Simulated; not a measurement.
# How long does CCSD(T) take for GaAlBSiH3?

GaAlBSiH3 has 7 atoms, and is taken here as neutral and with spin multiplicity 1. A run at the CCSD(T)/def2-SVP level (97 basis functions) needed 8.4 s, on 1 thread of an Arm Neoverse V2.

Neighbour distances include: Ga–Si 2.33 Å, Ga–Al 2.49 Å, B–Si 1.89 Å, Al–B 2.08 Å. Single points, run with an electronic-structure code. Hardware for each run: 1 thread of an Arm Neoverse V2.
- PBE0 (def2-TZVPD, 204 functions; also forces): 14 s; energy −2482.86384 hartree, HOMO–LUMO gap 3.91 eV, dipole 1.42 D
- MP2 (def2-TZVPP, 205 functions; 20 frozen orbitals): 9.0 s; energy −2480.98073 hartree, correlation energy −0.52300 hartree
- CCSD(T) (def2-SVP, 97 functions; 20 frozen orbitals): 8.4 s; energy −2480.50618 hartree, correlation energy −0.50787 hartree

No ratio to PBE0/def2-TZVPD is drawn for MP2/def2-TZVPP or CCSD(T)/def2-SVP, since the runs differ in settings.

Another geometry was used too. Neighbour distances include: Ga–Si 2.53 Å, Ga–Al 2.71 Å, B–Si 1.92 Å, Al–B 2.02 Å. Single point, computed with an electronic-structure code. Settings: def2-SVP (97 functions); no search from other starts. r²SCAN-D4 took 2.7 s on 1 thread of an Arm Neoverse V2. Result: energy −2482.82096 hartree.

The CCSD(T)/def2-SVP run was launched with `dft run input.yaml --threads 1 --pin off --max-ram 2610MiB --events-out events.jsonl --progress --plain --runs-dir runs`.

Times are wall-clock times, each measured once on a shared host, where other jobs can slow it. The program was a development build of December 2026, and later builds may differ in speed. Unless noted, its times include a search for a lower state from other starts. Results belong to these settings; their convergence is not shown here.
